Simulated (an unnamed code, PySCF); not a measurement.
The cost of calculations on C5H10SSi

C5H10SSi (SMILES CC=CC=CS[SiH3]) has 17 atoms, and is taken here as neutral and with spin multiplicity 1. A run at the CCSD(T)/def2-SVP level (156 basis functions) finished in 39 s in the unnamed code, on 4 threads of an Arm Neoverse V1.

Neighbour distances include: Si–S 2.15 Å, C–S 1.76 Å, C–C 1.33 to 1.49 Å, Si–H 1.45 to 1.46 Å. NMR calculations with field gradients, run with PySCF 2.14.0 (with in-house routines). Settings: pcSseg-1 (183 functions); density fitting.

Method  Mean C shielding (ppm)  Mean H shielding (ppm)  HOMO–LUMO gap (eV)  Notes
BP86    71.9                    27.20                   3.37                also a triplet excitation
PBE0    75.2                    27.24                   5.19

Another geometry was used too. Neighbour distances include: Si–S 2.16 Å, C–S 1.77 Å, C–C 1.36 to 1.50 Å, Si–H 1.50 Å. Single points, run with the unnamed code. Each one ran with 4 threads of an Arm Neoverse V1.

Method   Basis                       Energy (hartree)  Correlation energy (hartree)  Wall time  Notes
MP2      def2-TZVPP (379 functions)  −882.82110        −1.12224                      15 s       15 frozen orbitals
CCSD(T)  def2-SVP (156 functions)    −882.27349        −1.02874                      39 s       15 frozen orbitals

No cost ratio is given, since the runs differ in settings.

Neighbour distances include: Si–S 2.15 Å, C–S 1.76 Å, C–C 1.33 to 1.49 Å, Si–H 1.45 to 1.46 Å. Single point, run with the unnamed code. Settings: def2-SVP (156 functions); no search from other starts. r²SCAN-D4 took 2.4 s on 4 threads of an Arm Neoverse V1. Result: energy −883.67807 hartree.

The CCSD(T)/def2-SVP run was launched with:
    dft run input.yaml --threads 4 --pin off --max-ram 7830MiB --events-out events.jsonl --progress --plain --runs-dir runs

Times are wall-clock times, each measured once on a shared host, where other jobs can slow it. The unnamed code was a development build of December 2026, and later builds may differ in speed. Unless noted, its times include a search for a lower state from other starts. Results belong to these settings; their convergence is not shown here.
